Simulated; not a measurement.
# The cost of calculations on CH8GeOSi

CH8GeOSi (SMILES [CH3][GeH2][SiH2]O) has 12 atoms, and is taken here as neutral and with spin multiplicity 1. A run at the CCSD(T)/def2-TZVPP level (264 basis functions) finished in 3.7 min, on 4 threads of an Arm Neoverse V2. Every run below took under five minutes.

Neighbour distances include: Ge–Si 2.39 Å, Ge–C 1.96 Å, Si–O 1.66 Å, Ge–H 1.54 to 1.55 Å. Single points, computed with an electronic-structure code. Each run used 4 threads of an Arm Neoverse V2.

| Method | Basis | Energy (hartree) | Correlation energy (hartree) | HOMO–LUMO gap (eV) | Dipole (D) | Wall time | Notes |
| --- | --- | --- | --- | --- | --- | --- | --- |
| BLYP-D4 | def2-TZVPP (264 functions) | −2484.76501 | – | 5.24 | – | 1.9 s |  |
| revPBE-D4 | def2-TZVPP (264 functions) | −2484.50596 | – | 5.31 | – | 1.9 s |  |
| B97M-V | def2-TZVPP (264 functions) | −2484.26188 | – | 5.78 | – | 9.0 s |  |
| r²SCAN-D4 | def2-TZVPP (264 functions) | −2484.64724 | – | 5.90 | 1.06 | 4.7 s | also forces |
| BHLYP-D4 | def2-TZVPP (264 functions) | −2484.67152 | – | 9.18 | – | 3.3 s |  |
| HSE06-D4 | def2-TZVPP (264 functions) | −2484.21997 | – | 6.51 | – | 3.4 s |  |
| PBE0-D4 | def2-TZVPP (264 functions) | −2484.23314 | – | 7.27 | – | 3.1 s |  |
| B2PLYP | def2-TZVPP (264 functions) | −2484.16276 | – | – | – | 5.5 s | 16 frozen orbitals |
| MP2 | def2-QZVPP (513 functions) | −2482.97166 | −1.11640 | – | – | 26 s | 16 frozen orbitals |
| RPA@PBE | def2-TZVPP (264 functions) | −2483.08473 | −1.35237 | – | – | 5.5 s | 16 frozen orbitals |
| CCSD(T) | def2-TZVPP (264 functions) | −2482.68331 | −0.88496 | – | – | 3.7 min | 16 frozen orbitals |

On like hardware and at like settings, B2PLYP/def2-TZVPP took about 2.8 times as long as BLYP-D4/def2-TZVPP, RPA@PBE/def2-TZVPP about 2.8 times and CCSD(T)/def2-TZVPP about 110 times. No ratio to BLYP-D4/def2-TZVPP is drawn for r²SCAN-D4/def2-TZVPP or MP2/def2-QZVPP, since the runs differ in settings.

The CCSD(T)/def2-TZVPP run was launched with `dft run in.yaml --threads 4 --pin off --events-out ev --progress --plain --max-ram 10444MiB`.

Each time is the wall time of a single run on a shared host, where other jobs can slow it. The times of the program are those of a development build of December 2026. Unless noted, its times include a search for a lower state from other starts. Results belong to these settings; their convergence is not shown here.
